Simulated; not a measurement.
The cost of calculations on C5H6GeN2

C5H6GeN2 (SMILES C#Cc1ncc[n]1[GeH3]) has 14 atoms, and is taken here as neutral and with spin multiplicity 1. A run at the CCSD(T)/def2-SVP level (160 basis functions) needed 2.7 min, on 2 threads of an Intel Xeon at 2.5 GHz (Skylake/Cascade Lake). Every run below took under five minutes.

Neighbour distances include: Ge–N 1.90 Å, C–N 1.34 to 1.39 Å, C–C 1.23 to 1.42 Å, Ge–H 1.54 Å. Single points, computed with an electronic-structure code. Each one ran with 2 threads of an Intel Xeon at 2.5 GHz (Skylake/Cascade Lake).

Method   Basis                       Energy (hartree)  Correlation energy (hartree)  Wall time  Notes
MP2      def2-TZVPP (349 functions)  −2378.56737       −1.43828                      57 s       16 frozen orbitals
CCSD(T)  def2-SVP (160 functions)    −2377.81427       −1.28502                      2.7 min    16 frozen orbitals

No cost ratio is given, since the runs differ in settings.

Another geometry was used too. Neighbour distances include: Ge–N 1.84 Å, C–N 1.31 to 1.37 Å, C–C 1.20 to 1.41 Å, Ge–H 1.49 Å. Single point, run with an electronic-structure code. Settings: def2-SVP (160 functions); no search from other starts. r²SCAN-D4 took 8.4 s on 2 threads of an Intel Xeon at 2.5 GHz (Skylake/Cascade Lake). Result: energy −2379.91087 hartree, HOMO–LUMO gap 4.34 eV.

The CCSD(T)/def2-SVP run was launched with:
    dft run input.yaml --threads 2 --pin off --max-ram 5220MiB --events-out events.jsonl --progress --plain --runs-dir runs

Each time is the wall time of a single run on a shared host, where other jobs can slow it. The times of the program are those of a development build of December 2026. Unless noted, its times include a search for a lower state from other starts. The results hold for the settings shown, and need not be converged.
